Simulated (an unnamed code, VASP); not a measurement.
SiBi2Te5: PBE and r²SCAN

The system is a crystal of composition SiBi2Te5. A run at the r²SCAN level (8 atoms, 6×6×4 k mesh) needed 1.8 min in the unnamed code, on 1 thread of an AMD EPYC 7R43 (Zen 3).

Starting cell: 8 atoms, space group Cmmm, edges of 6.035, 6.035 and 8.615 Å, angles of 90°, 90° and 98.1°, 38.83 Å³ per atom. Relaxation of cell and atoms, computed with VASP 6.6.1. Settings: plane waves to 500 eV with PAW (Bi_d, Si, Te); a 6×6×4 k mesh; no spin polarisation; PBE. Result: relaxed volume 39.18 Å³/atom, no gap.

Another cell: 8 atoms, space group Cmmm, edges of 6.082, 6.082 and 8.526 Å, angles of 90°, 90° and 97.1°, 39.13 Å³ per atom. Single point with forces and stress, run with the unnamed code. Settings: plane waves to 500 eV with PAW; a 6×6×4 k mesh; no spin polarisation. r²SCAN took 1.8 min on 1 thread of an AMD EPYC 7R43 (Zen 3). Result: no gap, pressure −0.6 GPa, largest force 0.107 eV/Å.

The r²SCAN run was launched with:
    dft run input.yaml --threads 1 --pin off --max-ram 2560MiB --backend cpu --events-out ev --progress --plain --runs-dir out

Times are wall-clock times, each measured once on a host shared with other jobs, which makes it rough. The unnamed code was a development build of December 2026, and later builds may differ in speed. The results hold for the settings shown, and need not be converged.
